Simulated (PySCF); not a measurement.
# Timings for C2H5F3OSi: PBE, CAM-B3LYP and more

C2H5F3OSi (SMILES O[SiH2]CC(F)(F)F) has 12 atoms, and is taken here as neutral and with spin multiplicity 1. An NMR calculation at the CAM-B3LYP/pcSseg-1 level (151 basis functions) needed 17 s in PySCF, on 1 thread of an Arm Neoverse V2. Every run below took under a minute.

Neighbour distances include: Si–O 1.66 Å, Si–C 1.90 Å, C–F 1.33 to 1.35 Å, C–C 1.50 Å. NMR calculations, computed with PySCF 2.14.0 (with in-house routines). Settings: pcSseg-1 (151 functions); density fitting. Each run used 1 thread of an Arm Neoverse V2.

| Method | Mean C shielding (ppm) | Mean H shielding (ppm) | HOMO–LUMO gap (eV) | Wall time |
| --- | --- | --- | --- | --- |
| BLYP | 91.3 | 28.54 | 6.96 | 17 s |
| PBE | 97.3 | 28.31 | 6.94 | 17 s |
| CAM-B3LYP | 101.1 | 28.53 | 11.89 | 17 s |
| mPW1PW91 | 104.1 | 28.49 | 9.49 | 12 s |
| ωB97X-D | 105.0 | 28.57 | 13.20 | 16 s |

On like hardware and at like settings, ωB97X-D took about as long as PBE.

Each time is the wall time of a single run on a host shared with other jobs, which makes it rough. Results belong to these settings; their convergence is not shown here.
